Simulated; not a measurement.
# What r²SCAN and CCSD(T) cost for CHClSi2

CHClSi2 has 5 atoms, and is taken here as neutral and with spin multiplicity 1. A run at the CCSD(T)/def2-TZVP level (148 basis functions) finished in 29 s, on 1 thread of an Arm Neoverse V1.

Neighbour distances: Si–Cl 2.13 Å, Si–C 1.72 to 1.87 Å, C–H 1.11 Å. Single points, run with an electronic-structure code. Each one ran with 1 thread of an Arm Neoverse V1.
- PBE0 (def2-TZVPD, 178 functions; also forces): 9.9 s; energy −1077.43887 hartree, HOMO–LUMO gap 3.48 eV, dipole 3.42 D
- CCSD(T) (def2-TZVP, 148 functions; 16 frozen orbitals): 29 s; energy −1076.40528 hartree, correlation energy −0.60112 hartree

No ratio is drawn from the two times, since the runs differ in settings.

Another geometry was used too. Neighbour distances: Si–Cl 2.15 Å, Si–C 1.78 to 1.86 Å, C–H 1.09 Å. Single point, run with an electronic-structure code. Settings: def2-SVP (73 functions); no search from other starts. r²SCAN-D4 took 2.2 s on 1 thread of an Arm Neoverse V1. Result: energy −1077.37066 hartree.

The CCSD(T)/def2-TZVP run was launched with `dft run input.yaml --threads 1 --pin off --max-ram 2610MiB --events-out events.jsonl --progress --plain --runs-dir runs`.

Each time is the wall time of a single run on a shared host, where other jobs can slow it. The times of the program are those of a development build of December 2026. Unless noted, its times include a search for a lower state from other starts. The results hold for the settings shown, and need not be converged.
